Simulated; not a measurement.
# How long does CCSD(T) take for B2NH2?

B2NH2 has 5 atoms, and is taken here as neutral and with spin multiplicity 2. A run at the CCSD(T)/def2-TZVPP level (121 basis functions) took 21 s, on 2 threads of an Intel Xeon Platinum 8259CL (Cascade Lake).

Neighbour distances: B–N 1.24 Å, B–B 1.61 Å, N–H 0.99 Å, B–H 1.18 Å. Single points, computed with an electronic-structure code. Settings: def2-TZVPP (121 functions); unrestricted. Each one ran with 2 threads of an Intel Xeon Platinum 8259CL (Cascade Lake).

| Method | Energy (hartree) | Correlation energy (hartree) | Wall time | Notes |
| --- | --- | --- | --- | --- |
| PBE-D4 | −105.45127 | – | 3.4 s |  |
| r²SCAN-D4 | −105.53506 | – | 7.0 s |  |
| B3LYP-D4 | −105.61677 | – | 6.0 s |  |
| PBE0-D4 | −105.46102 | – | 5.5 s |  |
| ωB97M-V | −105.55244 | – | 13 s |  |
| CCSD(T) | −105.35061 | −0.40404 | 21 s | 3 frozen orbitals |

No ratio to PBE-D4 is drawn for the higher levels, because of different settings or searches for a lower state.

The CCSD(T) run was launched with `dft run in.yaml --threads 2 --pin off --events-out ev --progress --plain --max-ram 4352MiB`.

Times are wall-clock times, each measured once on a host shared with other jobs, which makes it rough. The program was a development build of December 2026, and later builds may differ in speed. Unless noted, its times include a search for a lower state from other starts. The results hold for the settings shown, and need not be converged.
